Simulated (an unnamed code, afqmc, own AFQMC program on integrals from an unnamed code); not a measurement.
# What PBE and CCSD(T) cost for BeBH3

BeBH3 has 5 atoms, and is taken here as neutral and with spin multiplicity 1. A run at the CCSD(T)/def2-QZVPP level (183 basis functions) finished in 15 s in the unnamed code, on 1 thread of an Arm Neoverse V2.

Neighbour distances: Be–B 1.87 Å, B–H 1.20 Å, Be–H 1.34 Å. The geometry need not be a minimum. Single points, run with the unnamed code.

| Method | Basis | Energy (hartree) | Correlation energy (hartree) | HOMO–LUMO gap (eV) | Dipole (D) | Wall time | Hardware | Notes |
| --- | --- | --- | --- | --- | --- | --- | --- | --- |
| PBE | cc-pVDZ (43 functions) | −41.21790 | – | 2.76 | – | 0.45 s | 1 thread, Arm Neoverse V1 |  |
| r²SCAN | cc-pVDZ (43 functions) | −41.27390 | – | – | – | 1.1 s | 1 thread, Arm Neoverse V1 |  |
| HF | 6-31++G** (56 functions) | −41.01041 | – | 10.94 | 0.19 | 0.40 s | 1 thread, Arm Neoverse V1 | scalar-relativistic; also forces |
| B3LYP | cc-pVDZ (43 functions) | −41.32981 | – | – | – | 0.51 s | 1 thread, Arm Neoverse V1 |  |
| PBE0 | cc-pVDZ (43 functions) | −41.24035 | – | 5.01 | – | 0.45 s | 1 thread, Arm Neoverse V1 |  |
| ωB97M-V | cc-pVDZ (43 functions) | −41.27465 | – | 9.20 | – | 2.3 s | 1 thread, Arm Neoverse V1 |  |
| B2PLYP | cc-pVDZ (43 functions) | −41.25475 | – | – | – | 0.75 s | 1 thread, Arm Neoverse V1 | 2 frozen orbitals |
| MP2 | cc-pVDZ (43 functions) | −41.12554 | −0.12495 | – | – | 0.15 s | 1 thread, Arm Neoverse V1 | no frozen orbitals |
| RPA@PBE | cc-pVDZ (43 functions) | −41.26028 | −0.26762 | – | – | 0.78 s | 1 thread, Arm Neoverse V1 | 2 frozen orbitals |
| MRCISD+Q(2,2) | cc-pVDZ (43 functions) | −41.15991 | – | – | – | 1.1 s | 1 thread, Arm Neoverse V1 | frozen core |
| CCSD(T) | cc-pVDZ (43 functions) | −41.15868 | −0.15809 | – | – | 0.33 s | 1 thread, Arm Neoverse V1 | 2 frozen orbitals |
| CCSD(T) | def2-QZVPP (183 functions) | −41.20266 | −0.18943 | – | – | 15 s | 1 thread, Arm Neoverse V2 | 2 frozen orbitals |
| BCCD(T) | cc-pVDZ (43 functions) | −41.15869 | −0.15810 | – | – | 0.45 s | 1 thread, Arm Neoverse V1 | 2 frozen orbitals |
| CCSDT | STO-3G (13 functions) | −40.55885 | −0.07685 | – | – | 0.37 s | 1 thread, Arm Neoverse V1 | 1 frozen orbital |
| CCSDT(Q) | cc-pVDZ (43 functions) | −41.15944 | −0.15885 | – | – | 5.5 s | 1 thread, Arm Neoverse V1 | 2 frozen orbitals |
| CCSDTQ | 6-31G (24 functions) | −41.08202 | −0.09866 | – | – | 9.0 s | 1 thread, Arm Neoverse V1 | 2 frozen orbitals |
| full CI | 6-31G (24 functions) | −41.08202 | – | – | – | 55 s | 1 thread, Arm Neoverse V1 | 2 frozen orbitals |

On like hardware and at like settings, ωB97M-V/cc-pVDZ took about 2.1 times as long as r²SCAN/cc-pVDZ, MRCISD+Q(2,2)/cc-pVDZ about 1.1 times and CCSDT(Q)/cc-pVDZ about 5.2 times. No ratio to r²SCAN/cc-pVDZ is drawn for the other higher levels, because of different hardware or settings or a very short run. CCSDT(Q)/cc-pVDZ lies 0.76 millihartree below CCSD(T)/cc-pVDZ.

The geometry is the same as above. Single point, computed with afqmc (an in-house AFQMC program). Settings: cc-pVDZ (43 functions); 8 correlated electrons; integrals made beforehand. AFQMC/CISD (phaseless, with the CISD trial state; statistical error 0.20 millihartree) result: energy −41.15920 hartree.

The CCSD(T)/def2-QZVPP run was launched with `dft run in.yaml --threads 1 --pin off --events-out ev --progress --plain --max-ram 2393MiB`.

Times are wall-clock times, each measured once on a host shared with other jobs, which makes it rough. The unnamed code was a development build of December 2026, and later builds may differ in speed. Unless noted, its times include a search for a lower state from other starts. The results hold for the settings shown, and need not be converged.
